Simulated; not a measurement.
NaAlH2Se: results and run times by method

NaAlH2Se has 5 atoms, and is taken here as neutral and with spin multiplicity 1. A run at the CCSD(T)/def2-TZVPP level (150 basis functions) took 40 s, on 2 threads of an Arm Neoverse V1.

Neighbour distances include: Al–Se 2.71 Å, Na–Se 2.75 Å, Na–Al 3.23 Å, Se–H 1.48 Å. Single points, run with an electronic-structure code. Settings: def2-TZVPP (150 functions). Each run used 2 threads of an Arm Neoverse V1.

Method     Energy (hartree)  Correlation energy (hartree)  HOMO–LUMO gap (eV)  Wall time  Notes
PBE-D4     −2806.89908       –                             –                   2.5 s
r²SCAN-D4  −2807.43947       –                             –                   5.5 s
B3LYP-D4   −2807.59429       –                             –                   3.4 s
PBE0-D4    −2807.01314       –                             3.20                3.4 s
ωB97M-V    −2807.34114       –                             –                   13 s
CCSD(T)    −2805.38718       −0.57328                      –                   40 s       15 frozen orbitals

On like hardware and at like settings, r²SCAN-D4 took about 2.2 times as long as PBE-D4, ωB97M-V about 5.3 times and CCSD(T) about 16 times.

The CCSD(T) run was launched with:
    dft run in.yaml --threads 2 --pin off --events-out ev --progress --plain --max-ram 4352MiB

Times are wall-clock times, each measured once on a shared host, where other jobs can slow it. The times of the program are those of a development build of December 2026. Unless noted, its times include a search for a lower state from other starts. The results hold for the settings shown, and need not be converged.
